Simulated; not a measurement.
# Timings for Sn2Bi3O3: PBE and r²SCAN

The system is a crystal of composition Sn2Bi3O3. A run at the r²SCAN level (8 atoms, 12×12×12 k mesh) needed 71 s, on 1 thread of an AMD EPYC 9R45 (Zen 5). Every run below took under five minutes.

Cell: 8 atoms, space group R-3m, edges of 17.153 Å, angles of 11.6°, 22.33 Å³ per atom. Single points with forces and stress, run with an electronic-structure code. Settings: a 12×12×12 k mesh; no spin polarisation. Each one ran with 1 thread of an AMD EPYC 9R45 (Zen 5).

| Method | Basis | Gap (eV) | Pressure (GPa) | Largest force (eV/Å) | Wall time | Notes |
| --- | --- | --- | --- | --- | --- | --- |
| PBE | PAW, 420 eV | none | 0.0 | 0.005 | 3.1 min | also bands on a path, DOS, Bader charges, populations and fields on a grid |
| r²SCAN | PAW, 500 eV | none | −2.4 | 0.366 | 71 s |  |

No cost ratio is given, since the runs differ in settings.

The r²SCAN run was launched with `dft run input.yaml --threads 1 --pin off --max-ram 2560MiB --backend cpu --events-out ev --progress --plain --runs-dir out`.

Times are wall-clock times, each measured once on a shared host, where other jobs can slow it. The times of the program are those of a development build of December 2026. The results hold for the settings shown, and need not be converged.
